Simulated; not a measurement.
# How long does r²SCAN take for Mg3Sb2?

The system is a crystal of composition Mg3Sb2. A relaxation of cell and atoms at the r²SCAN+rVV10 level (10 atoms, 6×6×2 k mesh) needed 55 s, on 4 threads of an Arm Neoverse V1. Every run below took under five minutes.

Starting cell: 10 atoms, space group P4/mmm, edges of 3.864, 3.864 and 15.693 Å, angles of 90°, 23.43 Å³ per atom. Relaxation of cell and atoms, run with an electronic-structure code. Further output: fields on a grid. Settings: plane waves to 500 eV with PAW; a 6×6×2 k mesh; no spin polarisation. r²SCAN+rVV10 took 55 s on 4 threads of an Arm Neoverse V1. Result: relaxed volume 23.61 Å³/atom, no gap.

Starting cell: 10 atoms, space group P4/mmm, edges of 3.766, 3.766 and 18.494 Å, angles of 90°, 26.24 Å³ per atom. Relaxation of cell and atoms, computed with an electronic-structure code. Settings: plane waves to 420 eV with PAW; a 6×6×2 k mesh; no spin polarisation. PBEsol took 78 s on 4 threads of an Arm Neoverse V1. Result: relaxed volume 23.43 Å³/atom, no gap.

The r²SCAN+rVV10 run was launched with `dft run input.yaml --threads 4 --pin off --max-ram 4608MiB --backend cpu --events-out ev --progress --plain --runs-dir out`.

Times are wall-clock times, each measured once on a shared host, where other jobs can slow it. The times of the program are those of a development build of December 2026. The results hold for the settings shown, and need not be converged.
